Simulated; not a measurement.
# Timings for C4H7Ga: r²SCAN, CCSD(T) and more

C4H7Ga (SMILES CCC#[C][GaH2]) has 12 atoms, and is taken here as neutral and with spin multiplicity 1. A run at the CCSD(T)/def2-SVP level (123 basis functions) took 20 s, on 2 threads of an Intel Xeon at 2.7 GHz. Every run below took under a minute.

Neighbour distances: Ga–C 1.91 Å, C–C 1.22 to 1.54 Å, Ga–H 1.57 Å, C–H 1.10 to 1.11 Å. Single points, run with an electronic-structure code. Each run used 2 threads of an Intel Xeon at 2.7 GHz.
- MP2 (def2-TZVPP, 270 functions; 13 frozen orbitals): 8.7 s; energy −2079.67161 hartree, correlation energy −0.87780 hartree
- CCSD(T) (def2-SVP, 123 functions; 13 frozen orbitals): 20 s; energy −2079.18989 hartree, correlation energy −0.81515 hartree

No ratio is drawn from the two times, since the runs differ in settings.

Another geometry was used too. Neighbour distances: Ga–C 1.94 Å, C–C 1.21 to 1.53 Å, Ga–H 1.56 to 1.57 Å, C–H 1.09 Å. Single point, computed with an electronic-structure code. Settings: def2-SVP (123 functions); no search from other starts. r²SCAN-D4 took 1.9 s on 2 threads of an Intel Xeon at 2.7 GHz. Result: energy −2080.94957 hartree.

The CCSD(T)/def2-SVP run was launched with `dft run input.yaml --threads 2 --pin off --max-ram 4350MiB --events-out events.jsonl --progress --plain --runs-dir runs`.

Times are wall-clock times, each measured once on a host shared with other jobs, which makes it rough. The times of the program are those of a development build of December 2026. Unless noted, its times include a search for a lower state from other starts. The results hold for the settings shown, and need not be converged.
